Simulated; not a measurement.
# How long does PBE0 take for Ge5?

Ge5 has 5 atoms, and is taken here as neutral and with spin multiplicity 3, which need not be its ground state. A run at the PBE0-D4/def2-TZVPD level (270 basis functions) needed 91 s, on 4 threads of an Arm Neoverse V2. Every run below took under five minutes.

Neighbour distances: Ge–Ge 2.50 to 2.95 Å. Single points, computed with an electronic-structure code. Settings: def2-TZVPD (270 functions); unrestricted; no search from other starts. Each run used 4 threads of an Arm Neoverse V2.

| Method | Energy (hartree) | Wall time | Notes |
| --- | --- | --- | --- |
| PBE-D4 | −10383.54501 | 37 s | started from an earlier run |
| r²SCAN-D4 | −10385.03740 | 58 s | started from an earlier run |
| PBE0-D4 | −10383.78392 | 91 s |  |

No ratio to PBE-D4 is drawn for r²SCAN-D4 or PBE0-D4, because of different settings or a start from an earlier run.

The PBE0-D4 run was launched with `dft run in.yaml --threads 4 --pin off --events-out ev --progress --plain --max-ram 4787MiB`.

Times are wall-clock times, each measured once on a shared host, where other jobs can slow it. The times of the program are those of a development build of December 2026. Results belong to these settings; their convergence is not shown here.
